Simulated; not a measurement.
# Na2Ta2O5 at 2 levels of theory: results, times and hardware

The system is a crystal of composition Na2Ta2O5. A run at the r²SCAN level (9 atoms, 10×10×10 k mesh) took 5.1 min, on 1 thread of an Arm Neoverse V1. Every run below took under ten minutes.

Cell: 9 atoms, space group I4/mmm, edges of 5.601 Å, angles of 119.9°, 119.9° and 90.2°, 13.83 Å³ per atom. Single points with forces, stress, bands on a path, DOS, Bader charges and populations, run with an electronic-structure code. Settings: a 10×10×10 k mesh; no spin polarisation. Each one ran with 1 thread of an Arm Neoverse V1.
- PBE (plane waves to 420 eV with PAW; also fields on a grid): 3.4 min; no gap, pressure 0.0 GPa, largest force 0.004 eV/Å
- r²SCAN (plane waves to 500 eV with PAW): 5.1 min; no gap, pressure −4.2 GPa, largest force 0.096 eV/Å

No ratio is drawn from the two times, since the runs differ in settings.

The r²SCAN run was launched with `dft run input.yaml --threads 1 --pin off --max-ram 2560MiB --backend cpu --events-out ev --progress --plain --runs-dir out`.

Times are wall-clock times, each measured once on a host shared with other jobs, which makes it rough. The times of the program are those of a development build of December 2026. The results hold for the settings shown, and need not be converged.
